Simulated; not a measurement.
# The cost of calculations on Mo3Se2S4

The system is a crystal of composition Mo3Se2S4. A relaxation of cell and atoms at the r²SCAN+rVV10 level (9 atoms, 8×8×4 k mesh) took 4.5 min, on 4 threads of an Arm Neoverse V1. Every run below took under five minutes.

Starting cell: 9 atoms, space group C2/m, edges of 6.989, 6.989 and 10.128 Å, angles of 133.4°, 133.4° and 26.2°, 17.18 Å³ per atom. Relaxation of cell and atoms, run with an electronic-structure code. Settings: plane waves to 500 eV with PAW; an 8×8×4 k mesh; no spin polarisation. r²SCAN+rVV10 took 4.5 min on 4 threads of an Arm Neoverse V1. Result: relaxed volume 17.69 Å³/atom, no gap.

Starting cell: 9 atoms, space group C2/m, edges of 7.463, 7.463 and 10.389 Å, angles of 117.4°, 117.4° and 31.1°, 29.19 Å³ per atom. Relaxation of cell and atoms, run with an electronic-structure code. Settings: plane waves to 420 eV with PAW; a 6×6×2 k mesh; no spin polarisation. PBEsol took 3.7 min on 4 threads of an Arm Neoverse V1. Result: relaxed volume 17.18 Å³/atom, no gap.

The r²SCAN+rVV10 run was launched with `dft run input.yaml --threads 4 --pin off --max-ram 4608MiB --backend cpu --events-out ev --progress --plain --runs-dir out`.

Each time is the wall time of a single run on a shared host, where other jobs can slow it. The times of the program are those of a development build of December 2026. The results hold for the settings shown, and need not be converged.
